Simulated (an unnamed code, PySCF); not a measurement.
Timings for C8H6N2: LDA, CCSD(T) and more

C8H6N2 (SMILES c1ccc2nccnc2c1) has 16 atoms, and is taken here as neutral and with spin multiplicity 1. A run at the CCSD(T)/def2-TZVPP level (394 basis functions) took 32 s in the unnamed code, on one NVIDIA H100 GPU and 2 threads of an AMD EPYC 7R13 (Zen 3).

Neighbour distances: C–N 1.30 to 1.35 Å, C–C 1.37 to 1.42 Å, C–H 1.08 to 1.09 Å. Single points, run with the unnamed code. Each run used one NVIDIA H100 GPU and 2 threads of an AMD EPYC 7R13 (Zen 3).

Method     Basis                       Energy (hartree)  Correlation energy (hartree)  HOMO–LUMO gap (eV)  Dipole (D)  Wall time  Notes
LDA        def2-TZVPP (394 functions)  −414.42624        –                             2.67                –           4.3 s
BLYP-D4    def2-TZVPP (394 functions)  −418.01039        –                             2.87                –           2.9 s
B97M-V     def2-TZVPP (394 functions)  −418.12436        –                             3.45                –           5.5 s
r²SCAN-D4  def2-TZVPP (394 functions)  −417.88685        –                             3.16                0.57        4.0 s      also forces
HSE06-D4   def2-TZVPP (394 functions)  −417.61712        –                             4.37                –           3.4 s
LC-ωPBE    def2-TZVPP (394 functions)  −417.79740        –                             9.52                –           3.6 s
PBE0-D4    def2-TZVPP (394 functions)  −417.64026        –                             5.13                –           2.8 s
B2PLYP     def2-TZVPP (394 functions)  −417.76704        –                             –                   –           7.0 s      10 frozen orbitals
MP2        def2-QZVPP (750 functions)  −417.23610        −1.73534                      –                   –           10 s       10 frozen orbitals
RPA@PBE    def2-TZVPP (394 functions)  −417.91788        −2.52238                      –                   –           6.0 s      10 frozen orbitals
CCSD(T)    def2-TZVPP (394 functions)  −417.21902        −1.73519                      –                   –           32 s       10 frozen orbitals

No ratio to LDA/def2-TZVPP is drawn for the higher levels, because of different settings or a GPU on a shared host.

Another geometry was used too. Neighbour distances: C–N 1.30 to 1.35 Å, C–C 1.37 to 1.42 Å, C–H 1.08 Å. NMR calculations, run with PySCF 2.14.0 (with in-house routines). Settings: pcSseg-1 (200 functions); density fitting. Hardware for each run: 1 thread of an Arm Neoverse V2.

Method   Mean C shielding (ppm)  Mean H shielding (ppm)  HOMO–LUMO gap (eV)
OPBE     53.0                    23.04                   2.76
ωB97X-D  43.1                    23.17                   8.56

The CCSD(T)/def2-TZVPP run was launched with:
    dft run in.yaml --threads 2 --pin off --events-out ev --progress --plain --max-ram 22528MiB --backend cuda --devices 0, --max-vram 18GiB

Times are wall-clock times, each measured once on a shared host, where other jobs can slow it. Other jobs may have used the GPU too. The unnamed code was a development build of December 2026, and later builds may differ in speed. Unless noted, its times include a search for a lower state from other starts. The results hold for the settings shown, and need not be converged.
